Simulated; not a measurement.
How long does HSE06 take for Al12SnAs11?

The system is a supercell of composition Al12SnAs11. A run at the HSE06 level (24 atoms, 1×1×1 shifted k mesh) finished in 19 s, on one NVIDIA H100 GPU and 4 threads of an AMD EPYC 7R13 (Zen 3). Every run below took under a minute.

Cell: 24 atoms, edges of 8.024, 8.024 and 12.037 Å, angles of 60°, 22.83 Å³ per atom. Single point with forces, populations and analysis of states, run with an electronic-structure code. Settings: plane waves to 420 eV with PAW; a 1×1×1 shifted k mesh; spin-polarised; symmetry off. HSE06 took 19 s on one NVIDIA H100 GPU and 4 threads of an AMD EPYC 7R13 (Zen 3). Result: largest force 0.095 eV/Å.

At one k point in this cell, the results of HSE06 may be off.

Starting cell: 24 atoms, edges of 8.024, 8.024 and 12.037 Å, angles of 60°, 22.83 Å³ per atom. Its atoms' positions may differ from those above. Relaxation of the atoms, computed with an electronic-structure code. Further output: populations. Settings: plane waves to 420 eV with PAW; a 1×1×1 shifted k mesh; spin-polarised; symmetry off. PBEsol took 8.8 s on one NVIDIA H100 GPU and 4 threads of an AMD EPYC 7R13 (Zen 3). Result: gap 0.43 eV, net moment 1.00 μB.

The HSE06 run was launched with:
    dft run in.yaml --threads 4 --pin off --max-ram 61750MiB --runs-dir r --events-out ev --progress --plain --backend cuda --devices 0, --max-vram 37GiB

Times are wall-clock times, each measured once on a shared host, where other jobs can slow it. Other jobs may have used the GPU too. The program was a development build of December 2026, and later builds may differ in speed. With spin, its times can include a search for a lower state. Gaps lie between the cell's highest filled and lowest empty level on the k mesh. The 1×1×1 mesh is coarse, and a denser one would cost more. The results hold for the settings shown, and need not be converged.
